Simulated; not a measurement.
# Ag16H at 3 levels of theory: results, times and hardware

The system is a slab of composition Ag16H. A run at the r²SCAN level (17 atoms, 6×6×1 k mesh) finished in 34 s, on 4 threads of an AMD EPYC 9R45 (Zen 5). Every run below took under a minute.

Cell: 17 atoms, edges of 5.784, 5.784 and 23.584 Å, angles of 90°, 90° and 60°. Single points with forces, run with an electronic-structure code. Settings: a 6×6×1 k mesh; no spin polarisation. Each run used 4 threads of an AMD EPYC 9R45 (Zen 5).
- PBE (plane waves to 420 eV with PAW): 17 s; no gap, largest force 0.172 eV/Å
- revPBE-D3(BJ) (plane waves to 420 eV with PAW): 17 s; no gap, largest force 0.093 eV/Å
- r²SCAN (plane waves to 500 eV with PAW): 34 s; no gap, largest force 0.095 eV/Å

No ratio to PBE is drawn for r²SCAN, since the runs differ in settings.

The r²SCAN run was launched with `dft run input.yaml --threads 4 --pin off --max-ram 8192MiB --backend cpu --events-out ev --progress --plain --runs-dir out`.

Each time is the wall time of a single run on a host shared with other jobs, which makes it rough. The times of the program are those of a development build of December 2026. The results hold for the settings shown, and need not be converged.
